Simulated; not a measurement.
How long does r²SCAN take for BaS2?

The system is a crystal of composition BaS2. A relaxation of cell and atoms at the r²SCAN+rVV10 level (6 atoms, 6×6×6 k mesh) finished in 61 s, on 2 threads of an AMD EPYC 7R13 (Zen 3). Every run below took under five minutes.

Starting cell: 6 atoms, space group I-42d, edges of 5.704 Å, angles of 111.2°, 111.2° and 106°, 23.75 Å³ per atom. Relaxation of cell and atoms, computed with an electronic-structure code. Settings: plane waves to 500 eV with PAW; a 6×6×6 k mesh; no spin polarisation. r²SCAN+rVV10 took 61 s on 2 threads of an AMD EPYC 7R13 (Zen 3). Result: relaxed volume 25.00 Å³/atom, no gap.

Starting cell: 12 atoms, space group P1, edges of 5.767, 5.684 and 11.480 Å, angles of 110.3°, 112° and 106.7°, 23.93 Å³ per atom. Relaxation of cell and atoms, run with an electronic-structure code. Settings: plane waves to 420 eV with PAW; a 4×4×4 k mesh; no spin polarisation. PBEsol took 2.9 min on one NVIDIA H100 GPU and 2 threads of an AMD EPYC 7R13 (Zen 3). Result: relaxed volume 28.27 Å³/atom, gap 1.62 eV.

The r²SCAN+rVV10 run was launched with:
    dft run input.yaml --threads 2 --pin off --max-ram 20275MiB --backend cpu --events-out ev --progress --plain --runs-dir out

Each time is the wall time of a single run on a host shared with other jobs, which makes it rough. Other jobs may have used the GPU too. The program was a development build of December 2026, and later builds may differ in speed. Gaps are read on the k mesh, which can miss the band edges. Results belong to these settings; their convergence is not shown here.
